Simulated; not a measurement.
# How long does HSE06 take for W18NS34?

The system is a supercell of composition W18NS34 with a charge of +1 per cell. A run at the HSE06 level (53 atoms, 1×1×1 shifted k mesh) took 24 s, on one NVIDIA H100 GPU and 2 threads of an AMD EPYC 7R13 (Zen 3), building on an earlier run. Every run below took under a minute.

Cell: 53 atoms, edges of 9.381, 9.381 and 12.165 Å, angles of 90°, 90° and 120°, 17.49 Å³ per atom. Single points with forces, run with an electronic-structure code. Settings: a 1×1×1 shifted k mesh; no spin polarisation. Each one ran with one NVIDIA H100 GPU and 2 threads of an AMD EPYC 7R13 (Zen 3).
- PBE (plane waves to 550 eV with PAW (an earlier set)): 7.2 s; gap 0.90 eV, largest force 0.020 eV/Å
- r²SCAN (plane waves to 500 eV with PAW (an earlier set)): 9.5 s; gap 1.01 eV, largest force 0.391 eV/Å
- HSE06 (plane waves to 420 eV with PAW (an earlier set); started from an earlier run; also populations and analysis of states): 24 s; gap 1.49 eV, largest force 0.615 eV/Å

No ratio to PBE is drawn for r²SCAN or HSE06, since the runs differ in settings. At one k point in this cell, the results of HSE06 may be off.

Each time is the wall time of a single run on a shared host, where other jobs can slow it. Other jobs may have used the GPU too. The program was a development build of December 2026, and later builds may differ in speed. Gaps lie between the cell's highest filled and lowest empty level on the k mesh. The 1×1×1 mesh is coarse, and a denser one would cost more. Results belong to these settings; their convergence is not shown here.
